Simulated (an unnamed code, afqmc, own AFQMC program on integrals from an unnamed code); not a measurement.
# Timings for HClF: PBE and more

HClF has 3 atoms, and is taken here as neutral and with spin multiplicity 2.

Neighbour distances: Cl–H 1.47 Å, F–H 0.98 Å. The geometry need not be a minimum. Single points, computed with the unnamed code.

| Method | Basis | Energy (hartree) | Correlation energy (hartree) | Wall time | Hardware | Notes |
| --- | --- | --- | --- | --- | --- | --- |
| PBE | cc-pVDZ (37 functions) | −560.26927 | – | 3.8 s | 1 thread, Arm Neoverse V1 | unrestricted |
| r²SCAN | cc-pVDZ (37 functions) | −560.48017 | – | 14 s | 1 thread, Arm Neoverse V1 | unrestricted |
| HF | cc-pVDZ (37 functions) | −559.43631 | – | 0.48 s | 1 thread, Arm Neoverse V1 | unrestricted |
| B3LYP | cc-pVDZ (37 functions) | −560.56670 | – | 4.0 s | 1 thread, Arm Neoverse V1 | unrestricted |
| PBE0 | cc-pVDZ (37 functions) | −560.30472 | – | 3.3 s | 1 thread, Arm Neoverse V1 | unrestricted |
| ωB97M-V | cc-pVDZ (37 functions) | −560.49277 | – | 13 s | 1 thread, Arm Neoverse V1 | unrestricted |
| B2PLYP | cc-pVDZ (37 functions) | −560.32992 | – | 4.6 s | 1 thread, Arm Neoverse V1 | 6 frozen orbitals; unrestricted |
| MP2 | cc-pVDZ (37 functions) | −559.76745 | −0.33533 | 0.90 s | 1 thread, Arm Neoverse V1 | no frozen orbitals; restricted open-shell |
| RPA@PBE | cc-pVDZ (37 functions) | −559.94099 | −0.56162 | 6.5 s | 1 thread, Arm Neoverse V1 | 6 frozen orbitals; unrestricted |
| MRCISD+Q(3,3) | cc-pVDZ (37 functions) | −559.78187 | – | 1.3 s | 1 thread, Arm Neoverse V1 | frozen core; restricted open-shell |
| BCCD | cc-pVDZ (37 functions) | −559.78027 | −0.34722 | 2.5 s | 1 thread, Arm Neoverse V1 | 6 frozen orbitals; unrestricted |
| CCSD(T) | cc-pVDZ (37 functions) | −559.78563 | −0.35257 | 2.8 s | 1 thread, Arm Neoverse V1 | 6 frozen orbitals; unrestricted |
| CCSD(T) | def2-QZVPP (157 functions) | −560.03223 | −0.52416 | 13 s | 1 × NVIDIA H100 + 1 thread, AMD EPYC 7R13 (Zen 3) | 6 frozen orbitals; unrestricted |
| CCSDT | cc-pVDZ (37 functions) | −559.78604 | −0.35298 | 1.7 min | 1 thread, Arm Neoverse V1 | 6 frozen orbitals; unrestricted; also forces |
| CCSDT(Q) | cc-pVDZ (37 functions) | −559.78671 | −0.35365 | 18 s | 1 thread, Arm Neoverse V1 | 6 frozen orbitals; unrestricted |

No ratio to PBE/cc-pVDZ is drawn for the higher levels, because of different hardware or settings or searches for a lower state. Some correlated runs don't start from the lowest Hartree–Fock determinant. CCSDT(Q)/cc-pVDZ lies 1.08 millihartree below CCSD(T)/cc-pVDZ.

The geometry is the same as above. Single point, run with afqmc (an in-house AFQMC program). Settings: cc-pVTZ (78 functions); unrestricted; 15 correlated electrons; integrals made beforehand; AFQMC/CISD (phaseless, with the CISD trial state; statistical error 0.17 millihartree). Result: energy −559.97135 hartree.

Another geometry was used too. Neighbour distances: Cl–H 1.19 Å. No bond of normal length joins HCl and F, which come within 1.26 Å. The geometry need not be a minimum. Single points, computed with the unnamed code. Each one ran with 1 thread of an Arm Neoverse V1.

| Method | Basis | Energy (hartree) | Wall time | Notes |
| --- | --- | --- | --- | --- |
| PBE | cc-pVDZ (37 functions) | −560.23333 | 5.5 s | unrestricted |
| full CI | STO-3G (15 functions) | −553.09551 | 0.27 s | 6 frozen orbitals; restricted open-shell |

No cost ratio is given, since the runs differ in settings.

The AFQMC/CISD/cc-pVTZ run was launched with `afqmc ham --method phaseless --trial cisd --walkers 2500 --populations 20 --least-time 60 --time-step 0.005 --steps-per-block 50 --equilibration-blocks 28 --max-blocks 4000 --target-error 0.00023 --factor-cut 1e-05 --start spin_pure --seed 6577 --release-times 0.24,0.51,0.99,1.5 --release-step 0.03 --release-every 4 --taylor-order 6`.

Each time is the wall time of a single run on a host shared with other jobs, which makes it rough. Other jobs may have used the GPU too. The unnamed code was a development build of December 2026, and later builds may differ in speed. Unless noted, its times include a search for a lower state from other starts. Results belong to these settings; their convergence is not shown here.
